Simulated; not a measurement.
# What r²SCAN and CCSD(T) cost for NO2

NO2 has 3 atoms, and is taken here with a charge of −1 and with spin multiplicity 1. A run at the CCSD(T)/def2-TZVPPD level (117 basis functions) took 11 s, on 1 thread of an Intel Xeon Platinum 8259CL (Cascade Lake). Every run below took under a minute.

Neighbour distances: O–O 1.41 Å, N–O 1.21 Å. Single points, run with an electronic-structure code. Each one ran with 1 thread of an Intel Xeon Platinum 8259CL (Cascade Lake).

| Method | Basis | Energy (hartree) | Wall time | Notes |
| --- | --- | --- | --- | --- |
| r²SCAN-D4 | def2-SVPD (66 functions) | −204.77231 | 0.95 s | no search from other starts |
| HF | STO-3G (15 functions) | −201.06423 | 0.10 s |  |

No ratio is drawn from the two times, since the runs differ in settings.

Another geometry was used too. Neighbour distances: O–O 1.56 Å, N–O 1.19 Å. Single point, computed with an electronic-structure code. Settings: def2-TZVPPD (117 functions). CCSD(T) (3 frozen orbitals) took 11 s on 1 thread of an Intel Xeon Platinum 8259CL (Cascade Lake). Result: energy −204.75900 hartree, correlation energy −0.73943 hartree.

The T1 diagnostic reaches 0.060, so coupled cluster is less dependable here than usual.

The CCSD(T)/def2-TZVPPD run was launched with `dft run input.yaml --threads 1 --pin off --max-ram 2610MiB --events-out events.jsonl --progress --plain --runs-dir runs`.

Each time is the wall time of a single run on a shared host, where other jobs can slow it. The times of the program are those of a development build of December 2026. Unless noted, its times include a search for a lower state from other starts. Results belong to these settings; their convergence is not shown here.
